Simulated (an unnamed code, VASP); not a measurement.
# In4SbN3: results and run times by method

The system is a crystal of composition In4SbN3. A run at the r²SCAN level (8 atoms, 8×8×2 k mesh) needed 15 min in VASP, with 1 MPI rank on an Intel Xeon (Emerald Rapids).

Cell: 8 atoms, space group P-4m2, edges of 3.696, 3.696 and 11.424 Å, angles of 90°, 19.51 Å³ per atom. Single points with forces and stress, computed with VASP 6.6.1. Settings: an 8×8×2 k mesh; no spin polarisation. Each run used 1 MPI rank on an Intel Xeon (Emerald Rapids).
- PBE (plane waves to 600 eV with PAW (In_d, N, Sb)): 5.5 min; no gap, pressure 3.0 GPa, largest force 0.146 eV/Å
- r²SCAN (plane waves to 660 eV with PAW (In_d, N, Sb)): 15 min; no gap, pressure 0.4 GPa, largest force 0.243 eV/Å

No cost ratio is given, since the runs differ in settings. The time of r²SCAN includes a first step with PBE, which took 4.5 min.

Starting cell: 8 atoms, space group P-4m2, edges of 3.721, 3.721 and 11.631 Å, angles of 90°, 20.12 Å³ per atom. Relaxation of cell and atoms, computed with the unnamed code. Settings: plane waves to 500 eV with PAW; a 6×6×2 k mesh; no spin polarisation; r²SCAN. Result: relaxed volume 19.51 Å³/atom, no gap.

Each step of the r²SCAN (VASP) run was launched with `mpirun -np 1 vasp_std > vasp.out`.

Times are wall-clock times, each measured once on a host shared with other jobs, which makes it rough. The unnamed code was a development build of December 2026. The results hold for the settings shown, and need not be converged.
